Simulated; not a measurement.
How long does CCSD(T) take for C2H2Cl2O?

C2H2Cl2O (SMILES OC=C(Cl)Cl) has 7 atoms, and is taken here as neutral and with spin multiplicity 1. A run at the CCSD(T)/def2-TZVPP level (205 basis functions) took 1.8 min, on 2 threads of an Arm Neoverse V1. Every run below took under five minutes.

Neighbour distances include: C–Cl 1.71 to 1.72 Å, C–O 1.34 Å, C–C 1.33 Å, O–H 0.97 Å. Single points, computed with an electronic-structure code. Each run used 2 threads of an Arm Neoverse V1.

Method     Basis                       Energy (hartree)  Correlation energy (hartree)  HOMO–LUMO gap (eV)  Dipole (D)  Wall time  Notes
LDA        def2-TZVPP (205 functions)  −1068.89827       –                             4.58                –           1.5 s
BLYP-D4    def2-TZVPP (205 functions)  −1073.07064       –                             4.63                –           2.5 s
B97M-V     def2-TZVPP (205 functions)  −1072.84017       –                             5.21                –           11 s
r²SCAN-D4  def2-TZVPP (205 functions)  −1072.96110       –                             5.05                0.72        6.0 s      also forces
HSE06-D4   def2-TZVPP (205 functions)  −1072.61106       –                             6.04                –           4.2 s
LC-ωPBE    def2-TZVPP (205 functions)  −1072.74867       –                             11.74               –           3.0 s
PBE0-D4    def2-TZVPP (205 functions)  −1072.63413       –                             6.82                –           3.7 s
B2PLYP     def2-TZVPP (205 functions)  −1072.72444       –                             –                   –           6.5 s      13 frozen orbitals
MP2        def2-QZVPP (371 functions)  −1071.85626       −1.01398                      –                   –           21 s       13 frozen orbitals
RPA@PBE    def2-TZVPP (205 functions)  −1072.22773       −1.47713                      –                   –           6.0 s      13 frozen orbitals
CCSD(T)    def2-TZVPP (205 functions)  −1071.82542       −1.01559                      –                   –           1.8 min    13 frozen orbitals

With matching settings and hardware, B2PLYP/def2-TZVPP took about 4.3 times as long as LDA/def2-TZVPP, RPA@PBE/def2-TZVPP about 4.0 times and CCSD(T)/def2-TZVPP about 70 times. No ratio to LDA/def2-TZVPP is drawn for r²SCAN-D4/def2-TZVPP or MP2/def2-QZVPP, since the runs differ in settings.

The CCSD(T)/def2-TZVPP run was launched with:
    dft run in.yaml --threads 2 --pin off --events-out ev --progress --plain --max-ram 4352MiB

Each time is the wall time of a single run on a host shared with other jobs, which makes it rough. The times of the program are those of a development build of December 2026. Unless noted, its times include a search for a lower state from other starts. The results hold for the settings shown, and need not be converged.
